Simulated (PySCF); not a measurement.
# GaNH3O at 7 levels of theory: results, times and hardware

GaNH3O has 6 atoms, and is taken here with a charge of +1 and with spin multiplicity 1. A run at the PBE0-D3(BJ)/def2-TZVP level (128 basis functions) needed 2.5 s in PySCF, on 1 thread of an Arm Neoverse V1. Every run below took under ten seconds.

Neighbour distances include: Ga–O 2.34 Å, Ga–N 2.40 Å, N–O 1.39 Å, O–H 0.97 Å. Single points, run with PySCF 2.14.0 (with in-house routines). Settings: def2-TZVP (128 functions); density fitting. Each run used 1 thread of an Arm Neoverse V1.

| Method | Energy (hartree) | HOMO–LUMO gap (eV) | Wall time |
| --- | --- | --- | --- |
| OPBE | −2056.88768 | 5.16 | 5.9 s |
| PBE-D3(BJ) | −2055.98272 | 5.04 | 5.5 s |
| r²SCAN-D3(BJ) | −2056.32356 | 5.51 | 9.7 s |
| HF | −2054.10367 | 11.91 | 0.85 s |
| CAM-B3LYP-D3(BJ) | −2056.48316 | 9.31 | 3.0 s |
| PBE0-D3(BJ) | −2056.01608 | 6.99 | 2.5 s |
| ωB97X-D3(BJ) | −2056.39453 | 11.24 | 2.8 s |

With matching settings and hardware, CAM-B3LYP-D3(BJ) took about 0.55 times as long as PBE-D3(BJ). A ratio under one can come from fewer iterations or a quieter host. No ratio to PBE-D3(BJ) is drawn for r²SCAN-D3(BJ), PBE0-D3(BJ) or ωB97X-D3(BJ), because of different settings or a very short run.

Each time is the wall time of a single run on a host shared with other jobs, which makes it rough. Results belong to these settings; their convergence is not shown here.
